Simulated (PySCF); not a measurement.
# How long does PBE0 take for C7H11?

C7H11 (SMILES CCCc1c[c+]1C) has 18 atoms, and is taken here with a charge of +1 and with spin multiplicity 1. An NMR calculation at the PBE0/pcSseg-1 level (174 basis functions) took 30 s in PySCF, on 1 thread of an Arm Neoverse V1. Every run below took under a minute.

Neighbour distances: C–C 1.38 to 1.53 Å, C–H 1.07 to 1.10 Å. NMR calculations with field gradients, run with PySCF 2.14.0 (with in-house routines). Settings: pcSseg-1 (174 functions); density fitting. Each run used 1 thread of an Arm Neoverse V1.

| Method | Mean C shielding (ppm) | Mean H shielding (ppm) | HOMO–LUMO gap (eV) | Wall time | Notes |
| --- | --- | --- | --- | --- | --- |
| revPBE | 90.4 | 28.43 | 4.70 | 35 s | also a triplet excitation |
| PBE0 | 93.7 | 28.40 | 7.20 | 30 s | also fields on a grid |

No ratio is drawn from the two times, since the runs differ in settings.

Each time is the wall time of a single run on a shared host, where other jobs can slow it. The results hold for the settings shown, and need not be converged.
